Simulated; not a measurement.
# Timings for SnH2F: PBE, CCSD(T) and more

SnH2F has 4 atoms, and is taken here with a charge of −1 and with spin multiplicity 1. A run at the CCSD(T)/def2-TZVPP level (109 basis functions) finished in 7.5 s, on 1 thread of an Intel Xeon Platinum 8259CL (Cascade Lake).

Neighbour distances: Sn–F 2.04 Å, Sn–H 1.84 Å. Single points, computed with an electronic-structure code. Settings: def2-TZVPP (109 functions); core potential. Hardware for each run: 1 thread of an Intel Xeon Platinum 8259CL (Cascade Lake).

| Method | Energy (hartree) | Correlation energy (hartree) | Wall time | Notes |
| --- | --- | --- | --- | --- |
| BLYP | −315.39543 | – | 1.4 s |  |
| PBE | −315.35261 | – | 1.4 s |  |
| r²SCAN | −315.49175 | – | 2.4 s |  |
| HF | −314.03671 | – | 0.78 s |  |
| B3LYP | −315.53675 | – | 1.8 s |  |
| PBE0-D4 | −315.36050 | – | 1.6 s |  |
| ωB97M-V | −315.37181 | – | 5.4 s |  |
| B2PLYP | −315.18826 | – | 3.9 s | 5 frozen orbitals |
| MP2 | −314.63154 | −0.59482 | 2.1 s | 5 frozen orbitals |
| RPA@PBE | −314.88458 | −0.88534 | 3.6 s | 5 frozen orbitals |
| CCSD(T) | −314.65383 | −0.61712 | 7.5 s | 5 frozen orbitals |

At the same numerical settings on the same kind of machine, B2PLYP took about 2.9 times as long as PBE, MP2 about 1.5 times and RPA@PBE about 2.7 times. No ratio to PBE is drawn for CCSD(T), since the runs differ in settings. MP2 gives 96 % of the correlation energy of CCSD(T).

The CCSD(T) run was launched with `dft run molecule.yaml --threads 1 --pin off --max-ram 3480MiB --events-out events.jsonl --progress --plain --runs-dir runs`.

Times are wall-clock times, each measured once on a host shared with other jobs, which makes it rough. The times of the program are those of a development build of December 2026. Unless noted, its times include a search for a lower state from other starts. The results hold for the settings shown, and need not be converged.
